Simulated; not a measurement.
# How long does HSE06 take for Ga3AlSb4?

The system is a crystal of composition Ga3AlSb4. A run at the HSE06 level (8 atoms, 6×6×4 k mesh) took 37 min, on 4 threads of an Intel Xeon 6975P-C (Granite Rapids).

Starting cell: 8 atoms, space group Cm, edges of 4.318, 7.478 and 7.478 Å, angles of 99.6°, 90° and 106.8°, 28.46 Å³ per atom. Relaxations of cell and atoms, run with an electronic-structure code. Settings: no spin polarisation. Each one ran with 4 threads of an Arm Neoverse V1.

| Method | Basis | k mesh | Relaxed volume (Å³/atom) | Gap (eV) | Wall time |
| --- | --- | --- | --- | --- | --- |
| LDA | PAW (an earlier set), 420 eV | 10×10×6 | 27.88 | 0.25 | 6.5 min |
| PBEsol | PAW (an earlier set), 420 eV | 10×10×6 | 28.70 | 0.21 | 6.3 min |
| r²SCAN | PAW (an earlier set), 500 eV | 8×8×4 | 29.01 | 0.60 | 6.6 min |

No ratio to LDA is drawn for r²SCAN, since the runs differ in settings.

Another cell: 8 atoms, space group Cm, edges of 4.331, 7.499 and 7.497 Å, angles of 99.6°, 90° and 106.8°, 28.70 Å³ per atom. Single points with forces, stress and bands on a path, run with an electronic-structure code. Settings: plane waves to 420 eV with PAW; no spin polarisation.

| Method | k mesh | Gap (eV) | Pressure (GPa) | Largest force (eV/Å) | Wall time | Hardware |
| --- | --- | --- | --- | --- | --- | --- |
| PBEsol | 8×8×6 | 0.21 | 0.0 | 0.000 | 61 s | 4 threads, Intel Xeon at 2.7 GHz |
| HSE06 | 6×6×4 | 0.98 | 0.7 | 0.052 | 37 min | 4 threads, Intel Xeon 6975P-C (Granite Rapids) |

No ratio is drawn from the two times, since the runs differ in hardware and settings.

The HSE06 run was launched with `dft run input.yaml --threads 4 --pin off --max-ram 10240MiB --backend cpu --events-out ev --progress --plain --runs-dir out`.

Each time is the wall time of a single run on a shared host, where other jobs can slow it. The times of the program are those of a development build of December 2026. Gaps are read on the k mesh, which can miss the band edges. The results hold for the settings shown, and need not be converged.
